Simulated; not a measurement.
# CH2AlInO: results and run times by method

CH2AlInO has 6 atoms, and is taken here as neutral and with spin multiplicity 1. A run at the r²SCAN-D4/def2-SVP level (82 basis functions) needed 1.6 s, on 2 threads of an Arm Neoverse V2. Every run below took under ten seconds.

Neighbour distances include: In–Al 1.68 Å, In–O 1.45 Å, In–C 1.51 Å, In–H 1.39 Å. Single points, computed with an electronic-structure code. Hardware for each run: 2 threads of an Arm Neoverse V2.
- r²SCAN-D4 (def2-SVP, 82 functions; no search from other starts; core potential): 1.6 s; energy −545.63147 hartree
- HF (STO-3G, 48 functions): 0.80 s; energy −6033.18798 hartree

No cost ratio is given, since the runs differ in settings.

The r²SCAN-D4/def2-SVP run was launched with `dft run input.yaml --threads 2 --pin off --max-ram 4350MiB --events-out events.jsonl --progress --plain --runs-dir runs`.

Each time is the wall time of a single run on a host shared with other jobs, which makes it rough. The times of the program are those of a development build of December 2026. Unless noted, its times include a search for a lower state from other starts. Results belong to these settings; their convergence is not shown here.
